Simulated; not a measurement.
# KCdBr2: results and run times by method

The system is a crystal of composition KCdBr2. A relaxation of cell and atoms at the r²SCAN level (4 atoms, 6×6×6 k mesh) finished in 44 s, on 2 threads of an AMD EPYC 7R43 (Zen 3). Every run below took under five minutes.

Starting cell: 4 atoms, space group R-3m, edges of 7.880 Å, angles of 29.5°, 26.29 Å³ per atom. Relaxation of cell and atoms, run with an electronic-structure code. Settings: plane waves to 500 eV with PAW; a 6×6×6 k mesh; no spin polarisation. r²SCAN took 44 s on 2 threads of an AMD EPYC 7R43 (Zen 3). Result: relaxed volume 33.24 Å³/atom, no gap.

Starting cell: 4 atoms, space group R-3m, edges of 7.673 Å, angles of 36.1°, 35.02 Å³ per atom. Relaxation of cell and atoms, computed with an electronic-structure code. Settings: plane waves to 420 eV with PAW; a 12×12×12 k mesh; no spin polarisation. PBE took 3.6 min on 1 thread of an Intel Xeon Platinum 8375C (Ice Lake). Result: relaxed volume 34.70 Å³/atom, no gap.

The r²SCAN run was launched with `dft run input.yaml --threads 2 --pin off --max-ram 5120MiB --backend cpu --events-out ev --progress --plain --runs-dir out`.

Times are wall-clock times, each measured once on a host shared with other jobs, which makes it rough. The program was a development build of December 2026, and later builds may differ in speed. The results hold for the settings shown, and need not be converged.
